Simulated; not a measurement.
# What HF and r²SCAN cost for CH4Al2Si

CH4Al2Si has 8 atoms, and is taken here as neutral and with spin multiplicity 1. A run at the r²SCAN-D4/def2-SVP level (88 basis functions) needed 1.5 s, on 1 thread of an Intel Xeon 6975P-C (Granite Rapids). Every run below took under ten seconds.

Neighbour distances include: Al–Si 2.51 to 2.60 Å, Al–Al 2.91 Å, Si–C 1.76 Å, Al–C 2.02 Å. Single points, computed with an electronic-structure code. Each run used 1 thread of an Intel Xeon 6975P-C (Granite Rapids).

| Method | Basis | Energy (hartree) | HOMO–LUMO gap (eV) | Wall time | Notes |
| --- | --- | --- | --- | --- | --- |
| r²SCAN-D4 | def2-SVP (88 functions) | −814.36207 | 1.47 | 1.5 s | no search from other starts |
| HF | STO-3G (36 functions) | −803.13815 | – | 0.16 s |  |

No cost ratio is given, since the runs differ in settings.

The r²SCAN-D4/def2-SVP run was launched with `dft run input.yaml --threads 1 --pin off --max-ram 2610MiB --events-out events.jsonl --progress --plain --runs-dir runs`.

Each time is the wall time of a single run on a shared host, where other jobs can slow it. The times of the program are those of a development build of December 2026. Unless noted, its times include a search for a lower state from other starts. The results hold for the settings shown, and need not be converged.
